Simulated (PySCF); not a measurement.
NdN2H6 at 4 levels of theory: results, times and hardware

NdN2H6 has 9 atoms, and is taken here with a charge of +3 and with spin multiplicity 1. A run at the B3LYP level (91 basis functions) needed 4.5 s in PySCF, on 2 threads of an Arm Neoverse V1, building on an earlier run. Every run below took under ten seconds.

Neighbour distances: Nd–N 2.43 Å, N–H 1.04 Å. Single points with forces, run with PySCF 2.14.0. Settings: Nd lcecp-1-SVP with ECP49, N def2-SVP, H def2-SVP (91 functions); density fitting; 3 f electrons in the core, outside the multiplicity; started from an earlier run. Each run used 2 threads of an Arm Neoverse V1.

Method  Energy (hartree)  HOMO–LUMO gap (eV)  Wall time
M06-L   −145.81766        5.98                7.3 s
TPSS    −145.84069        5.44                7.6 s
B3LYP   −145.82779        6.94                4.5 s
TPSSh   −145.82399        6.38                7.0 s

No ratio to M06-L is drawn for B3LYP or TPSSh, because of a start from an earlier run.

The B3LYP run was launched with:
    OMP_NUM_THREADS=2 python run.py

Each time is the wall time of a single run on a shared host, where other jobs can slow it. Results belong to these settings; their convergence is not shown here.
